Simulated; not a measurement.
# GeSiHOF: results and run times by method

GeSiHOF (SMILES F[SiH]1[O][Ge]1) has 5 atoms, and is taken here as neutral and with spin multiplicity 1. A run at the CCSD(T)/def2-TZVP level (153 basis functions) needed 46 s, on 1 thread of an Intel Xeon Platinum 8488C (Sapphire Rapids). Every run below took under a minute.

Neighbour distances include: Ge–Si 2.34 Å, Ge–O 1.85 Å, Si–F 1.63 Å, Si–O 1.70 Å. Single points, run with an electronic-structure code. Each run used 1 thread of an Intel Xeon Platinum 8488C (Sapphire Rapids).

| Method | Basis | Energy (hartree) | Correlation energy (hartree) | HOMO–LUMO gap (eV) | Dipole (D) | Wall time | Notes |
| --- | --- | --- | --- | --- | --- | --- | --- |
| PBE0 | def2-TZVPD (186 functions) | −2541.77482 | – | 3.43 | 2.52 | 7.5 s | also forces |
| CCSD(T) | def2-TZVP (153 functions) | −2540.20702 | −0.86207 | – | – | 46 s | 16 frozen orbitals |

No ratio is drawn from the two times, since the runs differ in settings.

Another geometry was used too. Neighbour distances include: Ge–Si 2.31 Å, Ge–O 1.78 Å, Si–F 1.63 Å, Si–O 1.72 Å. Single point, computed with an electronic-structure code. Settings: def2-SVP (83 functions); no search from other starts. r²SCAN-D4 took 1.5 s on 1 thread of an Intel Xeon Platinum 8488C (Sapphire Rapids). Result: energy −2541.62400 hartree.

The CCSD(T)/def2-TZVP run was launched with `dft run input.yaml --threads 1 --pin off --max-ram 2610MiB --events-out events.jsonl --progress --plain --runs-dir runs`.

Times are wall-clock times, each measured once on a host shared with other jobs, which makes it rough. The program was a development build of December 2026, and later builds may differ in speed. Unless noted, its times include a search for a lower state from other starts. Results belong to these settings; their convergence is not shown here.
